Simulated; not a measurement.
How long does HSE06 take for Pb33Se32?

The system is a supercell of composition Pb33Se32 with a charge of +2 per cell. A run at the HSE06 level (65 atoms, 1×1×1 shifted k mesh) finished in 56 s, on one NVIDIA GB200 GPU and 8 threads of an Arm Neoverse V2. Every run below took under a minute.

Cell: 65 atoms, edges of 12.200 Å, angles of 90°, 27.94 Å³ per atom. Single point with forces, populations and analysis of states, computed with an electronic-structure code. Settings: plane waves to 420 eV with PAW; a 1×1×1 shifted k mesh; no spin polarisation; symmetry off. HSE06 took 56 s on one NVIDIA GB200 GPU and 8 threads of an Arm Neoverse V2. Result: gap 1.75 eV, largest force 0.086 eV/Å.

Starting cell: 65 atoms, edges of 12.200 Å, angles of 90°, 27.94 Å³ per atom. Its atoms' positions may differ from those above. Relaxation of the atoms, run with an electronic-structure code. Further output: populations. Settings: plane waves to 420 eV with PAW; a 1×1×1 shifted k mesh; no spin polarisation; symmetry off. PBEsol took 5.5 s on one NVIDIA GB200 GPU and 8 threads of an Arm Neoverse V2. Result: gap 1.20 eV.

The HSE06 run was launched with:
    dft run in.yaml --threads 8 --pin off --max-ram 118750MiB --runs-dir r --events-out ev --progress --plain --backend cuda --devices 0, --max-vram 170GiB

Each time is the wall time of a single run on a host shared with other jobs, which makes it rough. Other jobs may have used the GPU too. The program was a development build of December 2026, and later builds may differ in speed. Gaps lie between the cell's highest filled and lowest empty level on the k mesh. Results belong to these settings; their convergence is not shown here.
